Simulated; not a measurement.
# How long does HSE06 take for PaAs?

The system is a crystal of composition PaAs. A run at the HSE06 level (2 atoms, 6×6×6 k mesh) needed 1.9 min, on 2 threads of an Arm Neoverse V1, building on an earlier run. Every run below took under five minutes.

Cell: 2 atoms, space group Pm-3m, edges of 3.611 Å, angles of 90°, 23.54 Å³ per atom. Single points with forces, stress and populations, run with an electronic-structure code. Settings: plane waves to 420 eV with PAW. Hardware for each run: 2 threads of an Arm Neoverse V1.

| Method | k mesh | Gap (eV) | Pressure (GPa) | Net moment (μB) | Wall time | Notes |
| --- | --- | --- | --- | --- | --- | --- |
| PBE+U | 8×8×8 | none | −7.3 | – | 3.9 s | U = 3 eV on Pa; no spin polarisation |
| HSE06 | 6×6×6 | none | −4.9 | 1.73 | 1.9 min | spin-polarised; started from an earlier run; also fields on a grid |

No ratio is drawn from the two times, since the runs differ in settings.

The HSE06 run was launched with `dft run input.yaml --threads 2 --pin off --max-ram 3072MiB --backend cpu --events-out ev --progress --plain --runs-dir out`.

Times are wall-clock times, each measured once on a host shared with other jobs, which makes it rough. The times of the program are those of a development build of December 2026. With spin, its times can include a search for a lower state. Results belong to these settings; their convergence is not shown here.
